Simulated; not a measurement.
# C4H4BClN2 at 3 levels of theory: results, times and hardware

C4H4BClN2 (SMILES Bc1cncnc1Cl) has 12 atoms, and is taken here as neutral and with spin multiplicity 1. A run at the CCSD(T)/def2-SVP level (136 basis functions) needed 14 s, on 2 threads of an Intel Xeon 6975P-C (Granite Rapids). Every run below took under a minute.

Neighbour distances include: C–Cl 1.73 Å, C–N 1.32 to 1.33 Å, C–C 1.41 Å, B–C 1.54 Å. Single points, computed with an electronic-structure code. Each run used 2 threads of an Intel Xeon 6975P-C (Granite Rapids).

| Method | Basis | Energy (hartree) | Correlation energy (hartree) | Wall time | Notes |
| --- | --- | --- | --- | --- | --- |
| MP2 | def2-TZVPP (315 functions) | −748.26690 | −1.28620 | 11 s | 12 frozen orbitals |
| CCSD(T) | def2-SVP (136 functions) | −747.62334 | −1.12453 | 14 s | 12 frozen orbitals |

No cost ratio is given, since the runs differ in settings.

Another geometry was used too. Neighbour distances include: C–Cl 1.71 Å, C–N 1.32 Å, C–C 1.40 to 1.41 Å, B–C 1.55 Å. Single point, computed with an electronic-structure code. Settings: def2-SVP (136 functions); no search from other starts. r²SCAN-D4 took 1.6 s on 2 threads of an Intel Xeon 6975P-C (Granite Rapids). Result: energy −748.80422 hartree, HOMO–LUMO gap 3.07 eV.

The CCSD(T)/def2-SVP run was launched with `dft run input.yaml --threads 2 --pin off --max-ram 5220MiB --events-out events.jsonl --progress --plain --runs-dir runs`.

Each time is the wall time of a single run on a shared host, where other jobs can slow it. The program was a development build of December 2026, and later builds may differ in speed. Unless noted, its times include a search for a lower state from other starts. The results hold for the settings shown, and need not be converged.
